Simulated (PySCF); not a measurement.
What PBE and PBE0 cost for C5H9N3S

C5H9N3S (SMILES CSc1nn(C)nc1C) has 18 atoms, and is taken here as neutral and with spin multiplicity 1. An NMR calculation at the PBE0/pcSseg-1 level (205 basis functions) finished in 37 s in PySCF, on 1 thread of an Arm Neoverse V2. Every run below took under a minute.

Neighbour distances include: C–S 1.75 to 1.80 Å, N–N 1.31 to 1.32 Å, C–N 1.33 to 1.44 Å, C–C 1.42 to 1.49 Å. NMR calculations, computed with PySCF 2.14.0 (with in-house routines). Settings: pcSseg-1 (205 functions); density fitting. Each run used 1 thread of an Arm Neoverse V2.

Method  Mean C shielding (ppm)  Mean H shielding (ppm)  HOMO–LUMO gap (eV)  Wall time  Notes
PBE     108.9                   28.41                   4.14                45 s
PBE0    112.4                   28.32                   6.14                37 s       continuum solvent, tetrahydrofuran

No ratio is drawn from the two times, since the runs differ in settings.

Each time is the wall time of a single run on a host shared with other jobs, which makes it rough. The results hold for the settings shown, and need not be converged.
